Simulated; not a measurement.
Timings for MgNH2: PBE, full CI and more

MgNH2 (SMILES [NH2][Mg]) has 4 atoms, and is taken here as neutral and with spin multiplicity 4, which need not be its ground state. A run at the full CI/STO-3G level (16 basis functions) needed 40 s, on 1 thread of an Arm Neoverse V1.

Neighbour distances: Mg–N 1.90 Å, N–H 1.01 Å. Single points, computed with an electronic-structure code. Settings: STO-3G (16 functions); unrestricted. Each one ran with 1 thread of an Arm Neoverse V1.

Method    Energy (hartree)  Correlation energy (hartree)  Wall time  Notes
PBE       −252.15863        –                             2.4 s
revPBE    −252.30387        –                             2.5 s
r²SCAN    −252.31314        –                             5.7 s
HF        −251.63099        –                             0.18 s
B3LYP     −252.36593        –                             2.5 s
HSE06     −252.19278        –                             3.3 s
ωB97M-V   −252.36080        –                             26 s
B2PLYP    −252.15394        –                             4.8 s      2 frozen orbitals
MP2       −251.68141        −0.05043                      0.18 s     2 frozen orbitals
RPA@PBE   −251.76064        −0.16046                      3.6 s      2 frozen orbitals
CCSD(T)   −251.69892        −0.06794                      0.32 s     2 frozen orbitals
CCSDT     −251.69908        −0.06810                      1.2 s      2 frozen orbitals
CCSDT(Q)  −251.69908        −0.06810                      1.7 s      2 frozen orbitals
CCSDTQ    −251.69909        −0.06810                      90 s       2 frozen orbitals
full CI   −251.69908        –                             40 s       2 frozen orbitals

No ratio to PBE is drawn for the higher levels, because of different settings or searches for a lower state. CCSDTQ lies 0.17 millihartree below CCSD(T).

The full CI run was launched with:
    dft run input.yaml --threads 1 --pin off --max-ram 2610MiB --events-out events.jsonl --progress --plain --runs-dir runs

Each time is the wall time of a single run on a shared host, where other jobs can slow it. The program was a development build of December 2026, and later builds may differ in speed. Unless noted, its times include a search for a lower state from other starts. Results belong to these settings; their convergence is not shown here.
